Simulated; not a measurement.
What PBE and CCSD(T) cost for C2H6F3NZr

C2H6F3NZr has 13 atoms, and is taken here with a charge of +1 and with spin multiplicity 2. A run at the CCSD(T)/def2-TZVPP level (326 basis functions) took 3.5 min, on one NVIDIA H100 GPU and 2 threads of an AMD EPYC 7R13 (Zen 3). Every run below took under five minutes.

Neighbour distances include: Zr–F 1.91 to 1.92 Å, Zr–N 2.00 Å, Zr–C 3.05 Å, C–N 1.45 Å. Single points, computed with an electronic-structure code. Settings: unrestricted; core potential. Hardware for each run: one NVIDIA H100 GPU and 2 threads of an AMD EPYC 7R13 (Zen 3).

Method     Basis                       Energy (hartree)  Correlation energy (hartree)  Wall time  Notes
PBE-D4     def2-TZVPP (326 functions)  −480.88737        –                             11 s
r²SCAN-D4  def2-TZVPP (326 functions)  −481.14987        –                             12 s
B3LYP-D4   def2-TZVPP (326 functions)  −481.35314        –                             12 s
PBE0-D4    def2-TZVPP (326 functions)  −480.86125        –                             16 s
ωB97M-V    def2-TZVPP (326 functions)  −481.08955        –                             17 s
B2PLYP     def2-TZVPP (326 functions)  −480.95663        –                             11 s       6 frozen orbitals
MP2        def2-QZVPP (603 functions)  −480.50997        −1.77202                      13 s       6 frozen orbitals
CCSD(T)    def2-TZVPP (326 functions)  −480.41683        −1.70452                      3.5 min    6 frozen orbitals

No ratio to PBE-D4/def2-TZVPP is drawn for the higher levels, because of different settings or searches for a lower state.

The CCSD(T)/def2-TZVPP run was launched with:
    dft run in.yaml --threads 2 --pin off --events-out ev --progress --plain --max-ram 32768MiB --backend cuda --devices 0, --max-vram 18GiB

Each time is the wall time of a single run on a shared host, where other jobs can slow it. Other jobs may have used the GPU too. The program was a development build of December 2026, and later builds may differ in speed. Unless noted, its times include a search for a lower state from other starts. Results belong to these settings; their convergence is not shown here.
